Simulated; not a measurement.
# C5H5OPS: results and run times by method

C5H5OPS (SMILES Oc1ccc(S)pc1) has 13 atoms, and is taken here as neutral and with spin multiplicity 1. A run at the CCSD(T)/def2-SVP level (145 basis functions) took 44 s, on 2 threads of an Arm Neoverse V2. Every run below took under a minute.

Neighbour distances include: C–S 1.78 Å, C–P 1.74 to 1.76 Å, C–O 1.36 Å, C–C 1.39 to 1.41 Å. Single points, run with an electronic-structure code. Each run used 2 threads of an Arm Neoverse V2.
- MP2 (def2-TZVPP, 340 functions; 16 frozen orbitals): 20 s; energy −1006.83019 hartree, correlation energy −1.34856 hartree
- CCSD(T) (def2-SVP, 145 functions; 16 frozen orbitals): 44 s; energy −1006.09989 hartree, correlation energy −1.17854 hartree

No cost ratio is given, since the runs differ in settings.

Another geometry was used too. Neighbour distances include: C–S 1.77 Å, C–P 1.73 to 1.74 Å, C–O 1.36 Å, C–C 1.38 to 1.40 Å. Single point, computed with an electronic-structure code. Settings: def2-SVP (145 functions); no search from other starts. r²SCAN-D4 took 3.9 s on 2 threads of an Arm Neoverse V2. Result: energy −1007.67210 hartree, HOMO–LUMO gap 3.00 eV.

The CCSD(T)/def2-SVP run was launched with `dft run input.yaml --threads 2 --pin off --max-ram 5220MiB --events-out events.jsonl --progress --plain --runs-dir runs`.

Each time is the wall time of a single run on a shared host, where other jobs can slow it. The program was a development build of December 2026, and later builds may differ in speed. Unless noted, its times include a search for a lower state from other starts. Results belong to these settings; their convergence is not shown here.
